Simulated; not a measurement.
# Timings for AlBSiH5: PBE, CCSD(T) and more

AlBSiH5 has 8 atoms, and is taken here as neutral and with spin multiplicity 2. A run at the CCSD(T)/def2-TZVPP level (185 basis functions) needed 6.8 min, on 2 threads of an Arm Neoverse V2.

Neighbour distances include: Al–Si 2.38 Å, B–Si 1.90 Å, Si–H 1.69 Å, Al–H 1.58 Å. Single points, run with an electronic-structure code. Settings: def2-TZVPP (185 functions); unrestricted. Hardware for each run: 2 threads of an Arm Neoverse V2.

| Method | Energy (hartree) | Correlation energy (hartree) | Wall time | Notes |
| --- | --- | --- | --- | --- |
| PBE-D4 | −559.37188 | – | 2.7 s |  |
| r²SCAN-D4 | −559.63009 | – | 6.5 s |  |
| B3LYP-D4 | −559.76454 | – | 4.0 s |  |
| PBE0-D4 | −559.42977 | – | 3.6 s |  |
| ωB97M-V | −559.62772 | – | 13 s |  |
| CCSD(T) | −558.73671 | −0.36780 | 6.8 min | 11 frozen orbitals |

No ratio to PBE-D4 is drawn for the higher levels, because of different settings or searches for a lower state.

The CCSD(T) run was launched with `dft run in.yaml --threads 2 --pin off --events-out ev --progress --plain --max-ram 4352MiB`.

Times are wall-clock times, each measured once on a shared host, where other jobs can slow it. The times of the program are those of a development build of December 2026. Unless noted, its times include a search for a lower state from other starts. The results hold for the settings shown, and need not be converged.
